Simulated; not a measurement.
MoO4 at 11 levels of theory: results, times and hardware

MoO4 has 5 atoms, and is taken here with a charge of −2 and with spin multiplicity 1. A run at the CCSD(T)/def2-TZVPD level (200 basis functions) needed 2.8 min, on 4 threads of an Arm Neoverse V1, building on an earlier run. Every run below took under five minutes.

Neighbour distances: Mo–O 1.79 Å. Single points, computed with an electronic-structure code. Settings: no search from other starts. Each one ran with 4 threads of an Arm Neoverse V1.

Method      Basis                       Energy (hartree)  Correlation energy (hartree)  HOMO–LUMO gap (eV)  Wall time  Notes
LDA         def2-TZVPD (200 functions)  −367.20471        –                             3.27                1.1 s      core potential; started from an earlier run
PBE-D4      def2-TZVPD (200 functions)  −369.16460        –                             3.00                2.3 s      core potential; started from an earlier run
r²SCAN-D4   def2-TZVPD (200 functions)  −369.31138        –                             3.71                4.0 s      core potential; started from an earlier run
HF          STO-3G (47 functions)       −4230.92082       –                             14.30               0.25 s
PBE0-D4     def2-TZVPD (200 functions)  −369.05487        –                             4.86                3.0 s      core potential; started from an earlier run
r²SCANh-D4  def2-TZVPD (200 functions)  −369.25030        –                             4.37                4.3 s      core potential; started from an earlier run
ωB97X-V     def2-TZVPD (200 functions)  −369.22581        –                             8.31                8.0 s      core potential; started from an earlier run
PBE-QIDH    def2-TZVPD (200 functions)  −368.92574        –                             –                   5.0 s      4 frozen orbitals; core potential; started from an earlier run
RPA@PBE     def2-TZVPD (200 functions)  −369.14783        −2.14757                      –                   4.7 s      4 frozen orbitals; core potential; started from an earlier run
CCSD(T)     def2-TZVPD (200 functions)  −368.64257        −1.54147                      –                   2.8 min    4 frozen orbitals; core potential; started from an earlier run

No ratio to PBE-D4/def2-TZVPD is drawn for the higher levels, because of a start from an earlier run. The highest filled level lies above zero in at least one run, where the extra charge is then held only by the finite basis.

Neighbour distances at the start: Mo–O 1.79 Å. Geometry optimisations, run with an electronic-structure code. Settings: core potential.

Method     Basis                        Energy (hartree)  Wall time  Hardware                                           Notes
LDA        def2-SVPD (126 functions)    −366.84431        11 s       2 threads, Intel Xeon at 2.1 GHz (Emerald Rapids)
r²SCAN-D4  def2-TZVPPD (216 functions)  −369.31796        16 s       4 threads, Intel Xeon at 2.7 GHz
PBE0-D4    def2-TZVPPD (216 functions)  −369.06358        17 s       4 threads, Intel Xeon at 2.7 GHz
B2PLYP     def2-TZVPPD (216 functions)  −369.15716        61 s       4 threads, Intel Xeon at 2.7 GHz                   4 frozen orbitals

No ratio to LDA/def2-SVPD is drawn for r²SCAN-D4/def2-TZVPPD, PBE0-D4/def2-TZVPPD or B2PLYP/def2-TZVPPD, since the runs differ in hardware and settings.

The CCSD(T)/def2-TZVPD run was launched with:
    dft run in.yaml --threads 4 --pin off --events-out ev --progress --plain --max-ram 3916MiB

Times are wall-clock times, each measured once on a host shared with other jobs, which makes it rough. The times of the program are those of a development build of December 2026. Unless noted, its times include a search for a lower state from other starts. Results belong to these settings; their convergence is not shown here.
